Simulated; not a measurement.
# The cost of calculations on CH6F2O2Si2

CH6F2O2Si2 (SMILES C[SiH](O)[Si](O)(F)F) has 13 atoms, and is taken here as neutral and with spin multiplicity 1. A run at the CCSD(T)/def2-TZVPP level (323 basis functions) took 13 s, on one NVIDIA H100 GPU and 2 threads of an AMD EPYC 7R13 (Zen 3).

Neighbour distances include: Si–Si 2.34 Å, Si–F 1.59 to 1.60 Å, Si–O 1.63 to 1.65 Å, Si–C 1.86 Å. Single points, run with an electronic-structure code. Each run used one NVIDIA H100 GPU and 2 threads of an AMD EPYC 7R13 (Zen 3).

| Method | Basis | Energy (hartree) | Correlation energy (hartree) | HOMO–LUMO gap (eV) | Dipole (D) | Wall time | Notes |
| --- | --- | --- | --- | --- | --- | --- | --- |
| PBE-D4 | def2-TZVPP (323 functions) | −970.59439 | – | 5.59 | 1.08 | 4.9 s | also forces |
| r²SCAN-D4 | def2-TZVPP (323 functions) | −971.06805 | – | 6.25 | 1.11 | 3.8 s | also forces |
| B3LYP-D4 | def2-TZVPP (323 functions) | −971.35538 | – | 7.41 | 1.12 | 3.8 s | also forces |
| PBE0-D4 | def2-TZVPP (323 functions) | −970.65782 | – | 7.82 | – | 2.9 s |  |
| ωB97X-V | def2-TZVPP (323 functions) | −971.07199 | – | 12.20 | – | 5.5 s |  |
| B2PLYP | def2-TZVPP (323 functions) | −970.81988 | – | – | – | 3.6 s | 15 frozen orbitals |
| MP2 | def2-QZVPP (605 functions) | −969.84218 | −1.50568 | – | – | 6.0 s | 15 frozen orbitals |
| CCSD(T) | def2-TZVPP (323 functions) | −969.76699 | −1.46819 | – | – | 13 s | 15 frozen orbitals |

No ratio to PBE-D4/def2-TZVPP is drawn for the higher levels, because of different settings or a GPU on a shared host. A busy host probably lengthened these runs.

The CCSD(T)/def2-TZVPP run was launched with `dft run in.yaml --threads 2 --pin off --events-out ev --progress --plain --max-ram 22528MiB --backend cuda --devices 0, --max-vram 18GiB`.

Each time is the wall time of a single run on a shared host, where other jobs can slow it. Other jobs may have used the GPU too. The program was a development build of December 2026, and later builds may differ in speed. Unless noted, its times include a search for a lower state from other starts. Results belong to these settings; their convergence is not shown here.
